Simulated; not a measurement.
# The cost of calculations on La14NO24

The system is a supercell of composition La14NO24. A run at the HSE06 level (39 atoms, 1×1×1 shifted k mesh) took 8.5 min, on 8 threads of an Arm Neoverse V2, building on an earlier run.

Cell: 39 atoms, edges of 7.881, 7.881 and 12.376 Å, angles of 90°, 90° and 120°, 17.07 Å³ per atom. Single points with forces, computed with an electronic-structure code. Settings: a 1×1×1 shifted k mesh; spin-polarised; total moment held. Hardware for each run: 8 threads of an Arm Neoverse V2.

| Method | Basis | Gap (eV) | Largest force (eV/Å) | Net moment (μB) | Wall time | Notes |
| --- | --- | --- | --- | --- | --- | --- |
| LDA | PAW (an earlier set), 420 eV | 0.09 | 0.965 | 1.00 | 29 s |  |
| PBE | PAW (an earlier set), 550 eV | 0.15 | 0.030 | 1.00 | 42 s |  |
| r²SCAN | PAW (an earlier set), 500 eV | 0.46 | 0.664 | 1.00 | 45 s |  |
| HSE06 | PAW (an earlier set), 420 eV | 1.54 | 1.591 | 1.00 | 8.5 min | started from an earlier run; also populations, field gradients and analysis of states |

No ratio to PBE is drawn for r²SCAN or HSE06, since the runs differ in settings. From LDA to HSE06 the gap goes from 0.09 to 1.54 eV.

The HSE06 run was launched with `dft run input.yaml --threads 8 --pin off --max-ram 19783MiB --backend cpu --events-out ev --progress --plain --runs-dir out`.

Each time is the wall time of a single run on a shared host, where other jobs can slow it. The times of the program are those of a development build of December 2026. With spin, its times can include a search for a lower state. Gaps lie between the cell's highest filled and lowest empty level on the k mesh. The 1×1×1 mesh is coarse, and a denser one would cost more. Results belong to these settings; their convergence is not shown here.
